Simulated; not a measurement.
How long does r²SCAN take for C3H9ISi?

C3H9ISi (SMILES CC(C)[SiH2]I) has 14 atoms, and is taken here as neutral and with spin multiplicity 1. A run at the r²SCAN-D4/def2-SVP level (131 basis functions) finished in 5.1 s, on 2 threads of an Intel Xeon at 2.5 GHz (Skylake/Cascade Lake). Every run below took under ten seconds.

Neighbour distances include: Si–I 2.47 Å, Si–C 1.90 Å, C–C 1.53 Å, Si–H 1.46 Å. Single points, run with an electronic-structure code. Each run used 2 threads of an Intel Xeon at 2.5 GHz (Skylake/Cascade Lake).

Method     Basis                     Energy (hartree)  Wall time  Notes
r²SCAN-D4  def2-SVP (131 functions)  −706.80614        5.1 s      no search from other starts; core potential
HF         STO-3G (60 functions)     −7253.82865       1.6 s

No ratio is drawn from the two times, since the runs differ in settings.

The r²SCAN-D4/def2-SVP run was launched with:
    dft run input.yaml --threads 2 --pin off --max-ram 4350MiB --events-out events.jsonl --progress --plain --runs-dir runs

Each time is the wall time of a single run on a shared host, where other jobs can slow it. The times of the program are those of a development build of December 2026. Unless noted, its times include a search for a lower state from other starts. Results belong to these settings; their convergence is not shown here.
